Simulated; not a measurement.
# What HF and r²SCAN cost for GeSi2H5

GeSi2H5 (SMILES [SiH]=[GeH][SiH3]) has 8 atoms, and is taken here as neutral and with spin multiplicity 2. A run at the r²SCAN-D4/def2-SVP level (93 basis functions) took 3.3 s, on 2 threads of an Intel Xeon Platinum 8259CL (Cascade Lake). Every run below took under ten seconds.

Neighbour distances: Ge–Si 2.34 to 2.37 Å, Ge–H 1.60 Å, Si–H 1.46 to 1.50 Å. Single points, computed with an electronic-structure code. Settings: unrestricted. Each one ran with 2 threads of an Intel Xeon Platinum 8259CL (Cascade Lake).
- r²SCAN-D4 (def2-SVP, 93 functions; no search from other starts): 3.3 s; energy −2658.39672 hartree
- HF (STO-3G, 41 functions): 0.78 s; energy −2625.78070 hartree

No ratio is drawn from the two times, since the runs differ in settings. ⟨S²⟩ of the unrestricted determinant reaches 1.05, against 0.75 for a pure spin state.

The r²SCAN-D4/def2-SVP run was launched with `dft run input.yaml --threads 2 --pin off --max-ram 4350MiB --events-out events.jsonl --progress --plain --runs-dir runs`.

Times are wall-clock times, each measured once on a shared host, where other jobs can slow it. The times of the program are those of a development build of December 2026. Unless noted, its times include a search for a lower state from other starts. Results belong to these settings; their convergence is not shown here.
